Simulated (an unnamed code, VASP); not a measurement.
HfMoTe6 at 2 levels of theory: results, times and hardware

The system is a crystal of composition HfMoTe6. A run at the r²SCAN level (8 atoms, 6×6×6 k mesh) needed 72 s in the unnamed code, on 1 thread of an Intel Xeon Platinum 8259CL (Cascade Lake).

Starting cell: 8 atoms, space group P-31m, edges of 6.900, 6.900 and 5.700 Å, angles of 90°, 90° and 120°, 29.38 Å³ per atom. Relaxation of cell and atoms, run with VASP 6.6.1. Settings: plane waves to 500 eV with PAW (Hf_pv, Mo_sv, Te); a 3×3×3 k mesh; no spin polarisation; PBE. Result: relaxed volume 30.11 Å³/atom, no gap.

Another cell: 8 atoms, space group P-31m, edges of 6.670, 6.670 and 6.193 Å, angles of 90°, 90° and 120°, 29.83 Å³ per atom. Single point with forces and stress, computed with the unnamed code. Settings: plane waves to 500 eV with PAW; a 6×6×6 k mesh; no spin polarisation. r²SCAN took 72 s on 1 thread of an Intel Xeon Platinum 8259CL (Cascade Lake). Result: no gap, pressure −0.3 GPa, largest force 0.222 eV/Å.

The r²SCAN run was launched with:
    dft run input.yaml --threads 1 --pin off --max-ram 2560MiB --backend cpu --events-out ev --progress --plain --runs-dir out

Each time is the wall time of a single run on a shared host, where other jobs can slow it. The times of the unnamed code are those of a development build of December 2026. The results hold for the settings shown, and need not be converged.
